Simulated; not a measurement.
# What PBE and CCSDT(Q) cost for ZrS

ZrS has 2 atoms, and is taken here as neutral and with spin multiplicity 5, which need not be its ground state. A run at the CCSDT(Q)/def2-TZVPP level (98 basis functions) took 92 s, on one NVIDIA H100 GPU and 2 threads of an AMD EPYC 7R13 (Zen 3). Every run below took under five minutes.

Neighbour distances: Zr–S 2.18 Å. Single points, run with an electronic-structure code. Settings: unrestricted; core potential.

| Method | Basis | Energy (hartree) | Correlation energy (hartree) | Dipole (D) | Wall time | Hardware | Notes |
| --- | --- | --- | --- | --- | --- | --- | --- |
| PBE | def2-TZVPP (98 functions) | −444.95403 | – | – | 17 s | 1 × NVIDIA H100 + 2 threads, AMD EPYC 7R13 (Zen 3) |  |
| r²SCAN | def2-TZVPP (98 functions) | −445.11253 | – | 2.48 | 29 s | 1 × NVIDIA H100 + 2 threads, AMD EPYC 7R13 (Zen 3) | also forces |
| HF | def2-TZVPP (98 functions) | −444.00052 | – | – | 19 s | 1 thread, AMD EPYC 7R13 (Zen 3) |  |
| B3LYP | def2-TZVPP (98 functions) | −445.14343 | – | – | 8.5 s | 1 × NVIDIA H100 + 2 threads, AMD EPYC 7R13 (Zen 3) |  |
| PBE0 | def2-TZVPP (98 functions) | −444.96551 | – | 2.52 | 6.5 s | 1 × NVIDIA H100 + 2 threads, AMD EPYC 7R13 (Zen 3) | also forces |
| r²SCAN0 | def2-TZVPP (98 functions) | −445.07613 | – | – | 18 s | 1 × NVIDIA H100 + 2 threads, AMD EPYC 7R13 (Zen 3) |  |
| B2PLYP | def2-TZVPP (98 functions) | −444.82274 | – | – | 34 s | 1 × NVIDIA H100 + 2 threads, AMD EPYC 7R13 (Zen 3) | 9 frozen orbitals |
| MP2 | def2-SVPD (61 functions) | −444.00331 | −0.14908 | – | 13 s | 1 thread, Arm Neoverse V1 | 9 frozen orbitals |
| RPA@PBE | def2-TZVPP (98 functions) | −444.36490 | −0.39552 | – | 26 s | 1 × NVIDIA H100 + 2 threads, AMD EPYC 7R13 (Zen 3) | 9 frozen orbitals |
| CCSD(T) | def2-TZVPP (98 functions) | −444.22769 | −0.22716 | – | 76 s | 1 × NVIDIA H100 + 2 threads, AMD EPYC 7R13 (Zen 3) | 9 frozen orbitals |
| CCSDT(Q) | def2-TZVPP (98 functions) | −444.22986 | −0.22933 | – | 92 s | 1 × NVIDIA H100 + 2 threads, AMD EPYC 7R13 (Zen 3) | 9 frozen orbitals |

No ratio to PBE/def2-TZVPP is drawn for the higher levels, because of different hardware or settings or searches for a lower state. CCSDT(Q)/def2-TZVPP lies 2.17 millihartree below CCSD(T)/def2-TZVPP.

The CCSDT(Q)/def2-TZVPP run was launched with `dft run in.yaml --threads 2 --pin off --events-out ev --progress --plain --max-ram 16896MiB --backend cuda --devices 0, --max-vram 18GiB`.

Times are wall-clock times, each measured once on a host shared with other jobs, which makes it rough. Other jobs may have used the GPU too. The program was a development build of December 2026, and later builds may differ in speed. Unless noted, its times include a search for a lower state from other starts. Results belong to these settings; their convergence is not shown here.
